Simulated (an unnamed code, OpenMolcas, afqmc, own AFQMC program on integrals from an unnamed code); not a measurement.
# SiH3O at 16 levels of theory: results, times and hardware

SiH3O has 5 atoms, and is taken here as neutral and with spin multiplicity 4, which need not be its ground state. A run at the CCSDT(Q)/cc-pVDZ level (47 basis functions) needed 49 s in the unnamed code, on 1 thread of an Arm Neoverse V2.

Neighbour distances: Si–O 1.66 Å, Si–H 1.49 Å. Single points, run with the unnamed code.

| Method | Basis | Energy (hartree) | Correlation energy (hartree) | Wall time | Hardware | Notes |
| --- | --- | --- | --- | --- | --- | --- |
| PBE | cc-pVDZ (47 functions) | −365.98522 | – | 1.6 s | 1 thread, Arm Neoverse V2 | unrestricted |
| B97M-V | cc-pVDZ (47 functions) | −366.10984 | – | 8.0 s | 1 thread, Arm Neoverse V2 | unrestricted |
| r²SCAN | cc-pVDZ (47 functions) | −366.14893 | – | 2.2 s | 1 thread, AMD EPYC 7R13 (Zen 3) | unrestricted |
| HF | cc-pVDZ (47 functions) | −365.24983 | – | 0.63 s | 1 thread, Arm Neoverse V2 | unrestricted |
| B3LYP | cc-pVDZ (47 functions) | −366.22850 | – | 1.6 s | 1 thread, Arm Neoverse V2 | unrestricted |
| PBE0 | cc-pVDZ (47 functions) | −366.00072 | – | 1.3 s | 1 thread, AMD EPYC 7R13 (Zen 3) | unrestricted |
| ωB97M-V | cc-pVDZ (47 functions) | −366.13684 | – | 6.0 s | 1 thread, AMD EPYC 7R13 (Zen 3) | unrestricted |
| B2PLYP | cc-pVDZ (47 functions) | −365.99838 | – | 2.8 s | 1 thread, Arm Neoverse V2 | 6 frozen orbitals; unrestricted |
| MP2 | cc-pVDZ (47 functions) | −365.47472 | −0.22489 | 0.78 s | 1 thread, Arm Neoverse V2 | 6 frozen orbitals; unrestricted |
| RPA@PBE | cc-pVDZ (47 functions) | −365.69633 | −0.51419 | 1.8 s | 1 thread, Arm Neoverse V2 | 6 frozen orbitals; unrestricted |
| SC-NEVPT2(3,10) | 6-31G* (40 functions) | −365.42483 | – | 15 s | 1 thread, Arm Neoverse V2 | restricted open-shell |
| CCSD | cc-pVDZ (47 functions) | −365.52841 | −0.27858 | 6.0 s | 1 thread, Arm Neoverse V2 | 6 frozen orbitals; unrestricted |
| BCCD | cc-pVDZ (47 functions) | −365.52567 | −0.27584 | 6.5 s | 1 thread, Arm Neoverse V2 | 6 frozen orbitals; unrestricted |
| CCSDT(Q) | cc-pVDZ (47 functions) | −365.54256 | −0.29273 | 49 s | 1 thread, Arm Neoverse V2 | 6 frozen orbitals; unrestricted |
| CCSDT(Q) | cc-pVDZ (47 functions) | −365.54256 | −0.29273 | 9.0 s | 1 × NVIDIA H100 + 1 thread, AMD EPYC 7R13 (Zen 3) | 6 frozen orbitals; unrestricted |

No ratio to PBE/cc-pVDZ is drawn for the higher levels, because of different hardware or settings or searches for a lower state. MP2/cc-pVDZ gives 82 % of the correlation energy of BCCD/cc-pVDZ. The T1 diagnostic reaches 0.088, so coupled cluster is less dependable here than usual.

The geometry is the same as above. Single point, computed with afqmc (an in-house AFQMC program). Settings: cc-pVDZ (47 functions); unrestricted; 13 correlated electrons; integrals made beforehand; AFQMC/CISD (phaseless, with the CISD trial state; statistical error 0.21 millihartree) on one NVIDIA H100 GPU and 2 threads of an AMD EPYC 7R13 (Zen 3). Result: energy −365.53661 hartree.

Another geometry was used too. Neighbour distances: Si–O 1.53 Å, Si–H 1.49 to 1.50 Å. Single points, run with OpenMolcas 26.06. Settings: STO-3G (17 functions). Hardware for each run: 1 thread of an Arm Neoverse V1.

| Method | Energy (hartree) | Dipole (D) | Notes |
| --- | --- | --- | --- |
| PBE | −361.40263 | 0.54 | unrestricted |
| r²SCAN | −361.59604 | 0.67 | unrestricted |
| HF | −360.74809 | 2.48 | unrestricted |
| B3LYP | −361.64429 | 0.86 | unrestricted |
| CCSD(T) | −360.82968 | – | 6 frozen orbitals; restricted open-shell |

The CCSDT(Q)/cc-pVDZ (CPU) run was launched with `dft run in.yaml --threads 1 --pin off --events-out ev --progress --plain --max-ram 2393MiB`.

Times are wall-clock times, each measured once on a shared host, where other jobs can slow it. Other jobs may have used the GPU too. The unnamed code was a development build of December 2026, and later builds may differ in speed. Unless noted, its times include a search for a lower state from other starts. The results hold for the settings shown, and need not be converged.
